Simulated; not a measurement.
# CHFGaNO: results and run times by method

CHFGaNO (SMILES O=C=[N][GaH][F]) has 6 atoms, and is taken here as neutral and with spin multiplicity 1. A geometry optimisation at the PBE0-D4/def2-SVPD level (132 basis functions) needed 98 s, on 1 thread of an Arm Neoverse V1. Every run below took under five minutes.

Neighbour distances at the start include: Ga–F 1.78 Å, Ga–N 1.83 Å, C–O 1.18 Å, C–N 1.22 Å. Geometry optimisations, computed with an electronic-structure code. Settings: def2-SVPD (132 functions). Each run used 1 thread of an Arm Neoverse V1.

| Method | Energy (hartree) | Dipole (D) | Wall time |
| --- | --- | --- | --- |
| PBE-D4 | −2192.46795 | 2.94 | 19 s |
| PBE0-D4 | −2192.49515 | 3.01 | 98 s |

No ratio is drawn from the two times, because of possibly different numbers of steps.

The PBE0-D4 run was launched with `dft run input.yaml --threads 1 --pin off --max-ram 2560MiB --backend cpu --events-out ev --progress --plain --runs-dir out`.

Times are wall-clock times, each measured once on a host shared with other jobs, which makes it rough. The program was a development build of December 2026, and later builds may differ in speed. Unless noted, its times include a search for a lower state from other starts. The results hold for the settings shown, and need not be converged.
